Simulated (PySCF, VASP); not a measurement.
# The cost of calculations on SiH2OBrCl

The system is SiH2OBrCl in a periodic box. A run at the G₀W₀@PBE0 level (6 atoms, 1×1×1 k mesh) needed 32 s in PySCF, on 2 threads of an Intel Xeon Platinum 8488C (Sapphire Rapids), building on an earlier run.

Cell: 6 atoms, edges of 12.000, 13.000 and 12.000 Å, angles of 90°. Single points, computed with PySCF 2.14.0. Settings: Gaussian basis 6-31g* (all-electron); a 1×1×1 k mesh; no spin polarisation; integrals read from an earlier run. Hardware for each run: 2 threads of an Intel Xeon Platinum 8488C (Sapphire Rapids).
- RPA@PBE (20 frozen bands; time includes a second solve with a finite-size correction): 39 s; correlation energy −4.272 eV/atom
- G₀W₀@PBE0 (20 frozen bands): 32 s; gap 13.07 eV

No cost ratio is given, because of a start from an earlier run. The 13.07 eV of G₀W₀@PBE0 is a quasiparticle gap; its starting point has 8.84 eV.

The cell is the same as above. Single points with forces and stress, run with VASP 6.6.1. Settings: plane waves to 520 eV with PAW (Br, Cl, H, O, Si); a 1×1×1 k mesh; no spin polarisation. Each run used 1 MPI rank on an Intel Xeon Platinum 8488C (Sapphire Rapids).
- PBE: gap 6.21 eV, largest force 0.560 eV/Å
- HSE06-D3(BJ): gap 7.48 eV, largest force 0.112 eV/Å

From PBE to HSE06-D3(BJ) the gap goes from 6.21 to 7.48 eV. HSE06-D3(BJ) includes a first step with PBE.

The G₀W₀@PBE0 run was launched with `OMP_NUM_THREADS=2 python -u run.py > log`.

Each time is the wall time of a single run on a shared host, where other jobs can slow it. Gaps lie between the cell's highest filled and lowest empty level on the k mesh. Results belong to these settings; their convergence is not shown here.
